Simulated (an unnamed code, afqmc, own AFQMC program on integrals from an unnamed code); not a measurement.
The cost of calculations on CH3Br

CH3Br has 5 atoms, and is taken here as neutral and with spin multiplicity 3, which need not be its ground state.

Neighbour distances: Br–H 1.52 Å, C–H 1.08 Å. No bond of normal length joins HBr and CH2, which come within 1.35 Å. The geometry need not be a minimum. Single points, run with the unnamed code.

Method          Basis                       Energy (hartree)  Correlation energy (hartree)  Dipole (D)  Wall time  Hardware                                           Notes
PBE             cc-pVDZ (56 functions)      −2613.44759       –                             –           1.9 s      1 thread, AMD EPYC 9R45 (Zen 5)                    unrestricted
r²SCAN          cc-pVDZ (56 functions)      −2613.85961       –                             2.24        1.4 s      1 thread, AMD EPYC 9R45 (Zen 5)                    unrestricted; also forces
HF              cc-pVDZ (56 functions)      −2611.88440       –                             –           0.36 s     1 thread, AMD EPYC 9R45 (Zen 5)                    unrestricted
B3LYP           cc-pVDZ (56 functions)      −2613.92651       –                             –           0.81 s     1 thread, AMD EPYC 9R45 (Zen 5)                    unrestricted
BHLYP           cc-pVDZ (56 functions)      −2613.85945       –                             –           0.84 s     1 thread, AMD EPYC 9R45 (Zen 5)                    unrestricted
HSE06           cc-pVDZ (56 functions)      −2613.54849       –                             –           0.96 s     1 thread, AMD EPYC 9R45 (Zen 5)                    unrestricted
B2PLYP          cc-pVDZ (56 functions)      −2613.40792       –                             –           0.93 s     1 thread, AMD EPYC 9R45 (Zen 5)                    15 frozen orbitals; unrestricted
MP2             cc-pVDZ (56 functions)      −2612.11679       −0.23239                      –           0.69 s     1 thread, AMD EPYC 9R45 (Zen 5)                    15 frozen orbitals; unrestricted; also forces
RPA@PBE         cc-pVDZ (56 functions)      −2612.28539       −0.42238                      –           3.0 s      1 thread, AMD EPYC 9R45 (Zen 5)                    15 frozen orbitals; unrestricted
SC-NEVPT2(4,4)  cc-pVDZ (56 functions)      −2612.11891       –                             –           2.5 s      1 thread, AMD EPYC 9R45 (Zen 5)                    frozen core; restricted open-shell
CCSD(T)         cc-pVDZ (56 functions)      −2612.15735       −0.27296                      –           3.3 s      1 thread, AMD EPYC 9R45 (Zen 5)                    15 frozen orbitals; unrestricted; also forces
CCSD(T)         def2-QZVPP (236 functions)  −2612.36314       −0.38416                      –           17 s       1 × NVIDIA H100 + 1 thread, AMD EPYC 7R13 (Zen 3)  15 frozen orbitals; unrestricted
CCSDT(Q)        cc-pVDZ (56 functions)      −2612.15852       −0.27412                      –           21 s       1 thread, AMD EPYC 9R45 (Zen 5)                    15 frozen orbitals; unrestricted

No ratio to PBE/cc-pVDZ is drawn for the higher levels, because of different hardware or settings or searches for a lower state. CCSDT(Q)/cc-pVDZ lies 1.17 millihartree below CCSD(T)/cc-pVDZ.

The geometry is the same as above. Single point, run with afqmc (an in-house AFQMC program). Settings: cc-pVTZ (115 functions); unrestricted; 14 correlated electrons; integrals made beforehand; AFQMC/CISD (phaseless, with the CISD trial state; statistical error 0.21 millihartree). Result: energy −2612.33204 hartree.

The AFQMC/CISD/cc-pVTZ run was launched with:
    afqmc ham --method phaseless --trial cisd --walkers 900 --populations 20 --least-time 60 --time-step 0.005 --steps-per-block 50 --equilibration-blocks 28 --max-blocks 4000 --target-error 0.00022 --factor-cut 1e-05 --start spin_pure --seed 7729 --release-times 0.24,0.51,0.99,1.62,2.4 --release-step 0.03 --release-every 3 --taylor-order 6

Times are wall-clock times, each measured once on a host shared with other jobs, which makes it rough. Other jobs may have used the GPU too. The unnamed code was a development build of December 2026, and later builds may differ in speed. Unless noted, its times include a search for a lower state from other starts. Results belong to these settings; their convergence is not shown here.
